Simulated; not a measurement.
# Timings for Pd8: PBE and r²SCAN

The system is a slab of composition Pd8. A run at the r²SCAN+rVV10 level (8 atoms, 10×10×1 k mesh) took 4.4 min, on 2 threads of an AMD EPYC 7R13 (Zen 3).

Starting cell: 8 atoms, edges of 3.811, 3.811 and 32.959 Å, angles of 90°. Relaxation of the atoms, run with an electronic-structure code. Further output: fields on a grid. Settings: plane waves to 420 eV with PAW (an earlier set); a 10×10×1 k mesh; no spin polarisation. PBE took 4.9 min on 4 threads of an Arm Neoverse V1. Result: no gap.

Another structure of this composition: 8 atoms, edges of 3.774, 3.774 and 32.756 Å, angles of 90°. Single point with forces and fields on a grid, run with an electronic-structure code. Settings: plane waves to 500 eV with PAW (an earlier set); a 10×10×1 k mesh; no spin polarisation. r²SCAN+rVV10 took 4.4 min on 2 threads of an AMD EPYC 7R13 (Zen 3). Result: no gap, largest force 0.179 eV/Å.

The r²SCAN+rVV10 run was launched with `dft run input.yaml --threads 2 --pin off --max-ram 32768MiB --backend cpu --events-out ev --progress --plain --runs-dir out`.

Times are wall-clock times, each measured once on a host shared with other jobs, which makes it rough. The times of the program are those of a development build of December 2026. The results hold for the settings shown, and need not be converged.
